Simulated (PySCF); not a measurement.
# Timings for BiF6: BP86, CAM-B3LYP and more

BiF6 has 7 atoms, and is taken here with a charge of −1 and with spin multiplicity 1. A run at the CAM-B3LYP level (110 basis functions) needed 6.2 s in PySCF, on 2 threads of an Arm Neoverse V2, building on an earlier run. Every run below took under ten seconds.

Neighbour distances: Bi–F 2.06 Å. Single points with forces, computed with PySCF 2.14.0. Settings: Bi def2-SVP with ECP60, F def2-SVP (110 functions); density fitting; started from an earlier run. Each run used 2 threads of an Arm Neoverse V2.

| Method | Energy (hartree) | HOMO–LUMO gap (eV) | Wall time |
| --- | --- | --- | --- |
| BP86 | −813.48283 | 3.10 | 4.5 s |
| revPBE | −813.20154 | 3.13 | 4.1 s |
| CAM-B3LYP | −813.14962 | 8.46 | 6.2 s |
| TPSSh | −813.23416 | 4.43 | 6.1 s |

No ratio to BP86 is drawn for CAM-B3LYP or TPSSh, because of a start from an earlier run.

The CAM-B3LYP run was launched with `OMP_NUM_THREADS=2 python run.py`.

Each time is the wall time of a single run on a host shared with other jobs, which makes it rough. Results belong to these settings; their convergence is not shown here.
